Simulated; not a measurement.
# What HF and r²SCAN cost for AlBSi2H7

AlBSi2H7 (SMILES [SiH2+][BH2-][AlH][SiH2+]) has 11 atoms, and is taken here with a charge of +1 and with spin multiplicity 1. A run at the r²SCAN-D4/def2-SVP level (103 basis functions) needed 3.3 s, on 1 thread of an Intel Xeon Platinum 8259CL (Cascade Lake).

Neighbour distances include: Al–Si 2.48 Å, B–Si 1.94 Å, Al–B 2.05 Å, Si–H 1.48 to 1.49 Å. Single points, computed with an electronic-structure code. Hardware for each run: 1 thread of an Intel Xeon Platinum 8259CL (Cascade Lake).

| Method | Basis | Energy (hartree) | HOMO–LUMO gap (eV) | Wall time | Notes |
| --- | --- | --- | --- | --- | --- |
| r²SCAN-D4 | def2-SVP (103 functions) | −849.71545 | 2.92 | 3.3 s | no search from other starts |
| HF | STO-3G (39 functions) | −838.40618 | – | 0.38 s |  |

No cost ratio is given, since the runs differ in settings.

The r²SCAN-D4/def2-SVP run was launched with `dft run input.yaml --threads 1 --pin off --max-ram 2610MiB --events-out events.jsonl --progress --plain --runs-dir runs`.

Times are wall-clock times, each measured once on a host shared with other jobs, which makes it rough. The times of the program are those of a development build of December 2026. Unless noted, its times include a search for a lower state from other starts. The results hold for the settings shown, and need not be converged.
